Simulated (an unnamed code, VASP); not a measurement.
# Rb2TiF6 at 2 levels of theory: results, times and hardware

The system is a crystal of composition Rb2TiF6. A run at the r²SCAN level (9 atoms, 4×4×4 k mesh) needed 8.7 s in the unnamed code, on 1 thread of an Arm Neoverse V2.

Cell: 9 atoms, space group Fm-3m, edges of 6.365 Å, angles of 60°, 20.26 Å³ per atom. Single point with forces and stress, run with the unnamed code. Settings: plane waves to 500 eV with PAW; a 4×4×4 k mesh; no spin polarisation. r²SCAN took 8.7 s on 1 thread of an Arm Neoverse V2. Result: gap 5.49 eV, pressure −2.9 GPa, largest force 0.337 eV/Å.

Another cell: 9 atoms, space group Fm-3m, edges of 5.940 Å, angles of 60°, 16.46 Å³ per atom. Single point with forces and stress, computed with VASP 6.6.1. Settings: plane waves to 600 eV with PAW (F, Rb_sv, Ti_sv); a 5×5×5 k mesh; no spin polarisation; PBE+U (U = 2.52 eV on Ti) with 1 MPI rank on an Intel Xeon 6975P-C (Granite Rapids). Result: gap 7.10 eV, pressure 25.1 GPa, largest force 6.280 eV/Å.

The forces show that the atoms are well away from equilibrium. A busy host probably lengthened the run of PBE+U.

The r²SCAN run was launched with `dft run input.yaml --threads 1 --pin off --max-ram 2560MiB --backend cpu --events-out ev --progress --plain --runs-dir out`.

Times are wall-clock times, each measured once on a shared host, where other jobs can slow it. The times of the unnamed code are those of a development build of December 2026. Gaps are read on the k mesh, which can miss the band edges. Results belong to these settings; their convergence is not shown here.
